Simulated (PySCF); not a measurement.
# Timings for C3H4F3NSi: ωB97X-D and PBE0

C3H4F3NSi (SMILES N#CC[SiH2]C(F)(F)F) has 12 atoms, and is taken here as neutral and with spin multiplicity 1. An NMR calculation at the PBE0/pcSseg-1 level (163 basis functions) needed 41 s in PySCF, on 1 thread of an Arm Neoverse N1. Every run below took under five minutes.

Neighbour distances include: Si–C 1.95 to 1.96 Å, C–F 1.33 to 1.37 Å, C–N 1.17 Å, C–C 1.46 Å. TDDFT calculation with polarisability and fields on a grid, computed with PySCF 2.14.0 (with in-house routines). Settings: def2-SVPD (205 functions); density fitting. ωB97X-D (5 singlets and 2 triplets) took 67 s on 1 thread of an Arm Neoverse N1. Result: lowest singlet excitation 7.12 eV, HOMO–LUMO gap 12.21 eV.

The geometry is the same as above. NMR calculation with field gradients and fields on a grid, computed with PySCF 2.14.0 (with in-house routines). Settings: pcSseg-1 (163 functions); density fitting. PBE0 took 41 s on 1 thread of an Arm Neoverse N1. Result: mean C shielding 97.9 ppm, mean H shielding 27.89 ppm, HOMO–LUMO gap 8.63 eV.

Each time is the wall time of a single run on a host shared with other jobs, which makes it rough. The results hold for the settings shown, and need not be converged.
